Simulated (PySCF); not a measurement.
# How long does PBE0 take for C5H4N2O?

C5H4N2O (SMILES O=Cc1cnccn1) has 12 atoms, and is taken here as neutral and with spin multiplicity 1. An NMR calculation at the PBE0/pcSseg-1 level (156 basis functions) finished in 13 s in PySCF, on 1 thread of an Arm Neoverse V1. Every run below took under a minute.

Neighbour distances: C–O 1.20 Å, C–N 1.33 Å, C–C 1.40 to 1.49 Å, C–H 1.09 to 1.12 Å. NMR calculation, computed with PySCF 2.14.0 (with in-house routines). Settings: pcSseg-1 (156 functions); density fitting. PBE0 took 13 s on 1 thread of an Arm Neoverse V1. Result: mean C shielding 23.7 ppm, mean H shielding 21.98 ppm, HOMO–LUMO gap 4.94 eV.

The geometry is the same as above. Single point, run with PySCF 2.14.0 (with in-house routines). Settings: ma-def2-SVP (164 functions); density fitting; continuum solvent, dichloromethane. ωB97X-D3(BJ) took 6.9 s on 1 thread of an Arm Neoverse V1. Result: energy −377.51230 hartree, HOMO–LUMO gap 9.59 eV, dipole 3.90 D.

Each time is the wall time of a single run on a host shared with other jobs, which makes it rough. The results hold for the settings shown, and need not be converged.
